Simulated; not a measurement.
# Timings for ZrH3O3F: r²SCAN, PBE0 and more

ZrH3O3F has 8 atoms, and is taken here as neutral and with spin multiplicity 1. A geometry optimisation at the PBE0-D4/def2-TZVP level (182 basis functions) finished in 22 s, on 4 threads of an Arm Neoverse V2. Every run below took under a minute.

Neighbour distances: Zr–F 1.88 Å, Zr–O 1.88 Å, Zr–H 2.48 to 2.56 Å, O–H 0.96 to 0.97 Å. Single points, computed with an electronic-structure code. Each one ran with 2 threads of an Arm Neoverse V2.

| Method | Basis | Energy (hartree) | HOMO–LUMO gap (eV) | Wall time | Notes |
| --- | --- | --- | --- | --- | --- |
| r²SCAN-D4 | def2-SVP (102 functions) | −374.25535 | 7.07 | 2.2 s | no search from other starts; core potential |
| HF | STO-3G (50 functions) | −3824.83339 | – | 0.49 s |  |

No ratio is drawn from the two times, since the runs differ in settings.

Neighbour distances at the start: Zr–F 1.88 Å, Zr–O 1.88 Å, Zr–H 2.46 to 2.56 Å, O–H 0.96 to 0.97 Å. Geometry optimisation, run with an electronic-structure code. Settings: def2-TZVP (182 functions); core potential. PBE0-D4 took 22 s on 4 threads of an Arm Neoverse V2. Result: energy −374.46525 hartree, dipole 3.31 D.

The PBE0-D4/def2-TZVP run was launched with `dft run in.yaml --threads 4 --pin off --events-out ev --progress --plain --max-ram 10444MiB`.

Times are wall-clock times, each measured once on a host shared with other jobs, which makes it rough. The program was a development build of December 2026, and later builds may differ in speed. Unless noted, its times include a search for a lower state from other starts. Results belong to these settings; their convergence is not shown here.
